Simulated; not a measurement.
# In26P27: results and run times by method

The system is a supercell of composition In26P27 with a charge of −3 per cell. A run at the HSE06 level (53 atoms, 1×1×1 shifted k mesh) took 28 s, on one NVIDIA H100 GPU and 4 threads of an AMD EPYC 7R13 (Zen 3). Every run below took under a minute.

Cell: 53 atoms, edges of 12.533 Å, angles of 60°, 26.27 Å³ per atom. Single points with forces, run with an electronic-structure code. Settings: no spin polarisation. Each run used one NVIDIA H100 GPU and 4 threads of an AMD EPYC 7R13 (Zen 3).

| Method | Basis | k mesh | Gap (eV) | Largest force (eV/Å) | Wall time |
| --- | --- | --- | --- | --- | --- |
| PBE | PAW (an earlier set), 420 eV | 2×2×2 shifted | 1.11 | 0.233 | 5.7 s |
| r²SCAN | PAW (an earlier set), 500 eV | 1×1×1 shifted | 1.42 | 0.281 | 5.9 s |
| HSE06 | PAW (an earlier set), 420 eV | 1×1×1 shifted | – | 0.328 | 28 s |

No ratio to PBE is drawn for r²SCAN or HSE06, since the runs differ in settings. At one k point in this cell, the results of HSE06 may be off.

Each time is the wall time of a single run on a shared host, where other jobs can slow it. Other jobs may have used the GPU too. The program was a development build of December 2026, and later builds may differ in speed. Gaps lie between the cell's highest filled and lowest empty level on the k mesh. The results hold for the settings shown, and need not be converged.
